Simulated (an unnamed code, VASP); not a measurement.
GdSb: results and run times by method

The system is a crystal of composition GdSb. A relaxation of cell and atoms at the r²SCAN level (2 atoms, 16×16×16 k mesh) finished in 3.8 min in the unnamed code, on 1 thread of an Arm Neoverse V2.

Starting cell: 2 atoms, space group Fm-3m, edges of 4.435 Å, angles of 60°, 30.83 Å³ per atom. Relaxation of cell and atoms, run with the unnamed code. Further output: populations. Settings: plane waves to 500 eV with PAW; a 16×16×16 k mesh; spin-polarised. r²SCAN took 3.8 min on 1 thread of an Arm Neoverse V2. Result: relaxed volume 30.72 Å³/atom, no gap, net moment 7.00 μB.

The cell is the same as at the start above. Single point with populations and fields on a grid, run with VASP 6.6.1. Settings: plane waves to 600 eV with PAW (Gd, Sb); a 6×6×6 k mesh; spin-polarised; PBE. Result: no gap, pressure 0.0 GPa, net moment 7.00 μB.

The r²SCAN run was launched with:
    dft run input.yaml --threads 1 --pin off --max-ram 2560MiB --backend cpu --events-out ev --progress --plain --runs-dir out

Each time is the wall time of a single run on a host shared with other jobs, which makes it rough. The unnamed code was a development build of December 2026, and later builds may differ in speed. With spin, its times can include a search for a lower state. Some runs may not have reached the lowest state. Results belong to these settings; their convergence is not shown here.
